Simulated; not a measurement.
Si3NH9O2 at 3 levels of theory: results, times and hardware

Si3NH9O2 (SMILES O[SiH2]N([SiH3])[SiH2]O) has 15 atoms, and is taken here as neutral and with spin multiplicity 1. A run at the CCSD(T)/def2-SVP level (141 basis functions) needed 17 s, on 4 threads of an Arm Neoverse V2. Every run below took under a minute.

Neighbour distances: Si–O 1.66 to 1.68 Å, Si–N 1.74 to 1.76 Å, Si–H 1.48 to 1.50 Å, O–H 0.96 to 0.97 Å. Single points, computed with an electronic-structure code. Each one ran with 4 threads of an Arm Neoverse V2.

Method   Basis                       Energy (hartree)  Correlation energy (hartree)  Wall time  Notes
MP2      def2-TZVPP (345 functions)  −1077.59607       −1.06782                      7.5 s      18 frozen orbitals
CCSD(T)  def2-SVP (141 functions)    −1076.87151       −0.92692                      17 s       18 frozen orbitals

No ratio is drawn from the two times, since the runs differ in settings.

Another geometry was used too. Neighbour distances: Si–O 1.62 to 1.64 Å, Si–N 1.74 to 1.75 Å, Si–H 1.46 to 1.47 Å, O–H 0.95 to 0.96 Å. Single point, computed with an electronic-structure code. Settings: def2-SVP (141 functions); no search from other starts. r²SCAN-D4 took 1.9 s on 4 threads of an Arm Neoverse V2. Result: energy −1078.61526 hartree.

The CCSD(T)/def2-SVP run was launched with:
    dft run input.yaml --threads 4 --pin off --max-ram 7830MiB --events-out events.jsonl --progress --plain --runs-dir runs

Times are wall-clock times, each measured once on a host shared with other jobs, which makes it rough. The program was a development build of December 2026, and later builds may differ in speed. Unless noted, its times include a search for a lower state from other starts. The results hold for the settings shown, and need not be converged.
